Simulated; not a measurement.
# W24Se47 at 3 levels of theory: results, times and hardware

The system is a supercell of composition W24Se47 with a charge of −1 per cell. A run at the HSE06 level (71 atoms, 1×1×1 shifted k mesh) needed 2.0 min, on one NVIDIA H100 GPU and 4 threads of an AMD EPYC 7R13 (Zen 3), building on an earlier run. Every run below took under five minutes.

Cell: 71 atoms, edges of 11.258, 11.258 and 12.826 Å, angles of 90°, 90° and 120°, 19.83 Å³ per atom. Single points with forces, computed with an electronic-structure code. Settings: spin-polarised; total moment held. Each run used one NVIDIA H100 GPU and 4 threads of an AMD EPYC 7R13 (Zen 3).

| Method | Basis | k mesh | Gap (eV) | Largest force (eV/Å) | Net moment (μB) | Wall time | Notes |
| --- | --- | --- | --- | --- | --- | --- | --- |
| PBE | PAW (an earlier set), 420 eV | 2×2×2 shifted | 0.18 | 0.117 | 1.00 | 44 s | started from an earlier run; also populations, field gradients and analysis of states |
| r²SCAN | PAW (an earlier set), 500 eV | 2×2×2 shifted | 0.40 | 0.366 | 1.00 | 28 s |  |
| HSE06 | PAW (an earlier set), 420 eV | 1×1×1 shifted | – | 0.592 | – | 2.0 min | started from an earlier run; also populations, field gradients and analysis of states |

No ratio to PBE is drawn for r²SCAN or HSE06, since the runs differ in settings. At one k point in this cell, the results of HSE06 may be off.

Each time is the wall time of a single run on a shared host, where other jobs can slow it. Other jobs may have used the GPU too. The program was a development build of December 2026, and later builds may differ in speed. With spin, its times can include a search for a lower state. Gaps lie between the cell's highest filled and lowest empty level on the k mesh. Results belong to these settings; their convergence is not shown here.
